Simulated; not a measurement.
# What PBE and PBE0 cost for Ge3S4

Ge3S4 has 7 atoms, and is taken here with a charge of −1 and with spin multiplicity 2. A run at the PBE0-D4/def2-SVP level (168 basis functions) finished in 3.7 s, on 4 threads of an AMD EPYC 9R45 (Zen 5).

Neighbour distances: Ge–S 2.24 to 2.31 Å. Single points, computed with an electronic-structure code. Settings: def2-SVP (168 functions); unrestricted; no search from other starts. Each run used 4 threads of an AMD EPYC 9R45 (Zen 5).
- PBE-D4 (started from an earlier run): 1.9 s; energy −7821.20067 hartree
- PBE0-D4: 3.7 s; energy −7821.46952 hartree
- r²SCAN0-D4 (started from an earlier run): 6.0 s; energy −7822.59629 hartree

No ratio to PBE-D4 is drawn for PBE0-D4 or r²SCAN0-D4, because of different settings or a start from an earlier run. The highest filled level lies above zero in at least one run, where the extra charge is then held only by the finite basis.

The PBE0-D4 run was launched with `dft run in.yaml --threads 4 --pin off --events-out ev --progress --plain --max-ram 4787MiB`.

Times are wall-clock times, each measured once on a shared host, where other jobs can slow it. The times of the program are those of a development build of December 2026. The results hold for the settings shown, and need not be converged.
